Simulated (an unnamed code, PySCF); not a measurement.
# C3H12GeSi at 3 levels of theory: results, times and hardware

C3H12GeSi (SMILES CC[CH2][GeH2][SiH3]) has 17 atoms, and is taken here as neutral and with spin multiplicity 1.

Neighbour distances include: Ge–Si 2.34 Å, Ge–C 1.99 Å, C–C 1.52 Å, Ge–H 1.52 Å. Single points, computed with the unnamed code. Each one ran with 4 threads of an Arm Neoverse V1.
- r²SCAN-D4 (def2-SVP, 152 functions; no search from other starts): 2.1 s; energy −2487.47845 hartree
- HF (STO-3G, 54 functions): 0.24 s; energy −2456.61440 hartree

No ratio is drawn from the two times, since the runs differ in settings.

Another geometry was used too. Neighbour distances include: Ge–Si 2.34 Å, Ge–C 1.99 Å, C–C 1.52 Å, Ge–H 1.51 to 1.52 Å. TDDFT calculation with polarisability, computed with PySCF 2.14.0 (with in-house routines). Settings: def2-SVPD (218 functions); density fitting; PBE0 (6 singlets and 2 triplets). Result: lowest singlet excitation 7.05 eV, HOMO–LUMO gap 8.13 eV.

The r²SCAN-D4/def2-SVP run was launched with `dft run input.yaml --threads 4 --pin off --max-ram 7830MiB --events-out events.jsonl --progress --plain --runs-dir runs`.

Each time is the wall time of a single run on a host shared with other jobs, which makes it rough. The times of the unnamed code are those of a development build of December 2026. Unless noted, its times include a search for a lower state from other starts. The results hold for the settings shown, and need not be converged.
